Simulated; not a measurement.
# Si2H5O2F3 at 12 levels of theory: results, times and hardware

Si2H5O2F3 has 12 atoms, and is taken here as neutral and with spin multiplicity 1. A run at the CCSD(T)/def2-TZVPP level (309 basis functions) finished in 6.5 s, on one NVIDIA H100 GPU and 4 threads of an AMD EPYC 7R13 (Zen 3). Every run below took under ten seconds.

Neighbour distances: Si–F 1.58 to 1.62 Å, Si–O 1.69 to 1.80 Å, Si–H 1.48 Å, O–H 0.96 to 1.11 Å. The geometry comes from a search for a transition state. Single points, run with an electronic-structure code.

| Method | Basis | Energy (hartree) | Correlation energy (hartree) | HOMO–LUMO gap (eV) | Wall time | Hardware | Notes |
| --- | --- | --- | --- | --- | --- | --- | --- |
| LDA | def2-TZVPP (309 functions) | −1027.16802 | – | – | 1.7 s | 1 × NVIDIA H100 + 4 threads, AMD EPYC 7R13 (Zen 3) |  |
| PBE-D4 | def2-TZVPP (309 functions) | −1031.72345 | – | – | 1.5 s | 1 × NVIDIA H100 + 4 threads, AMD EPYC 7R13 (Zen 3) |  |
| B97M-V | def2-TZVPP (309 functions) | −1032.16268 | – | – | 2.4 s | 1 × NVIDIA H100 + 4 threads, AMD EPYC 7R13 (Zen 3) |  |
| r²SCAN-D4 | def2-TZVPP (309 functions) | −1032.22958 | – | – | 2.5 s | 1 × NVIDIA H100 + 4 threads, AMD EPYC 7R13 (Zen 3) |  |
| HF | STO-3G (48 functions) | −1015.98236 | – | – | 0.30 s | 4 threads, AMD EPYC 7R13 (Zen 3) |  |
| B3LYP-D4 | def2-TZVPP (309 functions) | −1032.52582 | – | – | 3.5 s | 1 × NVIDIA H100 + 4 threads, AMD EPYC 7R13 (Zen 3) |  |
| PBE0-D4 | def2-TZVPP (309 functions) | −1031.78128 | – | 9.23 | 2.8 s | 1 × NVIDIA H100 + 4 threads, AMD EPYC 7R13 (Zen 3) |  |
| ωB97M-V | def2-TZVPP (309 functions) | −1032.31426 | – | – | 3.9 s | 1 × NVIDIA H100 + 4 threads, AMD EPYC 7R13 (Zen 3) |  |
| B2PLYP | def2-TZVPP (309 functions) | −1031.98136 | – | – | 3.7 s | 1 × NVIDIA H100 + 4 threads, AMD EPYC 7R13 (Zen 3) | 15 frozen orbitals |
| MP2 | def2-QZVPP (575 functions) | −1030.99044 | −1.63041 | – | 5.5 s | 1 × NVIDIA H100 + 4 threads, AMD EPYC 7R13 (Zen 3) | 15 frozen orbitals |
| RPA@PBE | def2-TZVPP (309 functions) | −1031.52243 | −2.30322 | – | 4.4 s | 1 × NVIDIA H100 + 4 threads, AMD EPYC 7R13 (Zen 3) | 15 frozen orbitals |
| CCSD(T) | def2-TZVPP (309 functions) | −1030.88651 | −1.56742 | – | 6.5 s | 1 × NVIDIA H100 + 4 threads, AMD EPYC 7R13 (Zen 3) | 15 frozen orbitals |

No ratio to PBE-D4/def2-TZVPP is drawn for the higher levels, because of different settings or a GPU on a shared host. A busy host probably lengthened the run of B3LYP-D4/def2-TZVPP.

The CCSD(T)/def2-TZVPP run was launched with `dft run in.yaml --threads 4 --pin off --events-out ev --progress --plain --max-ram 46080MiB --backend cuda --devices 0, --max-vram 37GiB`.

Times are wall-clock times, each measured once on a shared host, where other jobs can slow it. Other jobs may have used the GPU too. The program was a development build of December 2026, and later builds may differ in speed. Unless noted, its times include a search for a lower state from other starts. Results belong to these settings; their convergence is not shown here.
